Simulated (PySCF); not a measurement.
# C6H10AlNO at 2 levels of theory: results, times and hardware

C6H10AlNO (SMILES C[O][AlH2-][n+]1ccccc1) has 19 atoms, and is taken here as neutral and with spin multiplicity 1. An NMR calculation at the PBE0/pcSseg-1 level (210 basis functions) needed 95 s in PySCF, on 1 thread of an Intel Xeon at 2.5 GHz. Every run below took under five minutes.

Neighbour distances include: Al–O 1.74 Å, Al–N 2.03 Å, C–O 1.38 Å, C–N 1.34 Å. NMR calculations, run with PySCF 2.14.0 (with in-house routines). Settings: pcSseg-1 (210 functions); density fitting. Each run used 1 thread of an Intel Xeon at 2.5 GHz.
- PBE0 (continuum solvent, dimethylsulfoxide): 95 s; mean C shielding 55.0 ppm, mean H shielding 25.04 ppm, HOMO–LUMO gap 5.40 eV
- mPW1PW91: 77 s; mean C shielding 55.1 ppm, mean H shielding 25.19 ppm, HOMO–LUMO gap 4.32 eV

No ratio is drawn from the two times, since the runs differ in settings.

Each time is the wall time of a single run on a shared host, where other jobs can slow it. Results belong to these settings; their convergence is not shown here.
